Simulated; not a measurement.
# How long does PBE0 take for CaTe2?

CaTe2 has 3 atoms, and is taken here with a charge of −1 and with spin multiplicity 2. A run at the PBE0-D4/def2-TZVPD level (154 basis functions) took 4.6 s, on 4 threads of an Intel Xeon at 2.7 GHz, building on an earlier run.

Neighbour distances: Te–Te 2.84 Å, Ca–Te 2.82 Å. Single points, computed with an electronic-structure code. Settings: def2-TZVPD (154 functions); unrestricted; no search from other starts; core potential; started from an earlier run. Hardware for each run: 4 threads of an Intel Xeon at 2.7 GHz.
- PBE-D4: 2.8 s; energy −1213.55996 hartree
- r²SCAN-D4: 5.5 s; energy −1213.96472 hartree
- PBE0-D4: 4.6 s; energy −1213.64109 hartree

No ratio to PBE-D4 is drawn for r²SCAN-D4 or PBE0-D4, because of a start from an earlier run. The highest filled level lies above zero in at least one run, where the extra charge is then held only by the finite basis.

The PBE0-D4 run was launched with `dft run in.yaml --threads 4 --pin off --events-out ev --progress --plain --max-ram 3916MiB`.

Times are wall-clock times, each measured once on a host shared with other jobs, which makes it rough. The program was a development build of December 2026, and later builds may differ in speed. Results belong to these settings; their convergence is not shown here.
